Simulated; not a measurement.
ZrGa63O96: results and run times by method

The system is a supercell of composition ZrGa63O96 with a charge of +1 per cell. A run at the HSE06 level (160 atoms, 1×1×1 k mesh) took 37 s, on one NVIDIA H100 GPU and 4 threads of an AMD EPYC 7R13 (Zen 3), building on an earlier run.

Cell: 160 atoms, edges of 12.456, 12.333 and 11.754 Å, angles of 90°, 103.7° and 90°, 10.96 Å³ per atom. Single points with forces, computed with an electronic-structure code. Settings: no spin polarisation. Each run used one NVIDIA H100 GPU and 4 threads of an AMD EPYC 7R13 (Zen 3).

Method  Basis                         k mesh         Gap (eV)  Largest force (eV/Å)  Wall time  Notes
PBE     PAW (an earlier set), 420 eV  2×2×2 shifted  2.68      0.036                 30 s       started from an earlier run; also populations and analysis of states
r²SCAN  PAW (an earlier set), 500 eV  1×1×1          2.71      0.252                 4.3 s
HSE06   PAW (an earlier set), 420 eV  1×1×1          3.85      0.297                 37 s       started from an earlier run; also populations and analysis of states

No ratio to PBE is drawn for r²SCAN or HSE06, since the runs differ in settings.

Times are wall-clock times, each measured once on a shared host, where other jobs can slow it. Other jobs may have used the GPU too. The times of the program are those of a development build of December 2026. Gaps lie between the cell's highest filled and lowest empty level on the k mesh. The results hold for the settings shown, and need not be converged.
